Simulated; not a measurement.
# C4NiO3: results and run times by method

C4NiO3 has 8 atoms, and is taken here as neutral and with spin multiplicity 1. A run at the CCSD(T)/def2-QZVPP level (499 basis functions) took 2.6 min, on one NVIDIA H100 GPU and 1 thread of an AMD EPYC 7R13 (Zen 3). Every run below took under five minutes.

Neighbour distances: Ni–C 1.69 to 1.82 Å, C–O 1.14 Å. Single points, computed with an electronic-structure code. Each run used one NVIDIA H100 GPU and 1 thread of an AMD EPYC 7R13 (Zen 3).

| Method | Basis | Energy (hartree) | Correlation energy (hartree) | Wall time | Notes |
| --- | --- | --- | --- | --- | --- |
| PBE | def2-TZVP (262 functions) | −1885.85839 | – | 22 s | unrestricted |
| r²SCAN | def2-TZVP (262 functions) | −1886.28641 | – | 1.7 min | unrestricted |
| HF | def2-SVP (129 functions) | −1882.13730 | – | 21 s | unrestricted |
| B3LYP | def2-TZVP (262 functions) | −1886.49407 | – | 30 s | unrestricted |
| PBE0 | def2-TZVP (262 functions) | −1885.77164 | – | 49 s | unrestricted |
| ωB97M-V | def2-TZVP (262 functions) | −1886.26806 | – | 10 s | unrestricted |
| B2PLYP | def2-TZVP (262 functions) | −1885.93114 | – | 31 s | 16 frozen orbitals; unrestricted |
| CCSD(T) | def2-TZVPP (281 functions) | −1884.66126 | −1.93002 | 27 s | 16 frozen orbitals |
| CCSD(T) | def2-QZVPP (499 functions) | −1884.81638 | −2.03912 | 2.6 min | 16 frozen orbitals |

No ratio to PBE/def2-TZVP is drawn for the higher levels, because of different settings or searches for a lower state. ⟨S²⟩ of the unrestricted determinant reaches 1.73, against 0.00 for a pure spin state.

The CCSD(T)/def2-QZVPP run was launched with `dft run in.yaml --threads 1 --pin off --events-out ev --progress --plain --max-ram 15360MiB --backend cuda --devices 0, --max-vram 18GiB`.

Times are wall-clock times, each measured once on a shared host, where other jobs can slow it. Other jobs may have used the GPU too. The times of the program are those of a development build of December 2026. Unless noted, its times include a search for a lower state from other starts. Results belong to these settings; their convergence is not shown here.
